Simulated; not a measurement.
C2H6FNO2W at 8 levels of theory: results, times and hardware

C2H6FNO2W has 13 atoms, and is taken here with a charge of +1 and with spin multiplicity 2. A run at the CCSD(T)/def2-TZVPP level (326 basis functions) took 2.6 min, on one NVIDIA H100 GPU and 2 threads of an AMD EPYC 7R13 (Zen 3).

Neighbour distances include: W–F 1.87 Å, W–O 1.71 Å, W–N 1.92 Å, W–C 2.97 Å. Single points, run with an electronic-structure code. Settings: unrestricted; core potential. Each run used one NVIDIA H100 GPU and 2 threads of an AMD EPYC 7R13 (Zen 3).

Method     Basis                       Energy (hartree)  Correlation energy (hartree)  Wall time  Notes
PBE-D4     def2-TZVPP (326 functions)  −451.63693        –                             14 s
r²SCAN-D4  def2-TZVPP (326 functions)  −451.84786        –                             12 s
B3LYP-D4   def2-TZVPP (326 functions)  −452.02140        –                             14 s
PBE0-D4    def2-TZVPP (326 functions)  −451.55653        –                             9.0 s
ωB97M-V    def2-TZVPP (326 functions)  −451.74295        –                             16 s
B2PLYP     def2-TZVPP (326 functions)  −451.61205        –                             16 s       6 frozen orbitals
MP2        def2-QZVPP (603 functions)  −451.15635        −1.91965                      40 s       6 frozen orbitals
CCSD(T)    def2-TZVPP (326 functions)  −451.03989        −1.82222                      2.6 min    6 frozen orbitals

No ratio to PBE-D4/def2-TZVPP is drawn for the higher levels, because of different settings or searches for a lower state.

The CCSD(T)/def2-TZVPP run was launched with:
    dft run in.yaml --threads 2 --pin off --events-out ev --progress --plain --max-ram 32768MiB --backend cuda --devices 0, --max-vram 18GiB

Each time is the wall time of a single run on a host shared with other jobs, which makes it rough. Other jobs may have used the GPU too. The times of the program are those of a development build of December 2026. Unless noted, its times include a search for a lower state from other starts. Results belong to these settings; their convergence is not shown here.
